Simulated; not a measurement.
# What PBE and r²SCAN cost for HfTiSe4

The system is a crystal of composition HfTiSe4. A run at the r²SCAN level (6 atoms, 6×10×6 k mesh) finished in 2.5 min, on 1 thread of an Arm Neoverse V1. Every run below took under five minutes.

Cell: 6 atoms, space group P2/m, edges of 6.340, 3.677 and 6.358 Å, angles of 90°, 90.1° and 90°, 24.70 Å³ per atom. Single points with forces and stress, computed with an electronic-structure code. Settings: no spin polarisation.
- PBE (plane waves to 420 eV with PAW; 6×10×6 mesh; also populations): 88 s on 1 thread of an Arm Neoverse V1; no gap, pressure 1.2 GPa, largest force 0.270 eV/Å
- PBEsol (plane waves to 420 eV with PAW; 6×8×6 mesh; also fields on a grid and analysis of states): 22 s on 8 threads of an Arm Neoverse V2; no gap, pressure −2.1 GPa, largest force 0.069 eV/Å
- r²SCAN (plane waves to 500 eV with PAW; 6×10×6 mesh): 2.5 min on 1 thread of an Arm Neoverse V1; gap 0.13 eV, pressure 0.3 GPa, largest force 0.050 eV/Å

No ratio to PBE is drawn for r²SCAN, since the runs differ in settings.

The r²SCAN run was launched with `dft run input.yaml --threads 1 --pin off --max-ram 2560MiB --backend cpu --events-out ev --progress --plain --runs-dir out`.

Each time is the wall time of a single run on a host shared with other jobs, which makes it rough. The times of the program are those of a development build of December 2026. Gaps are read on the k mesh, which can miss the band edges. The results hold for the settings shown, and need not be converged.
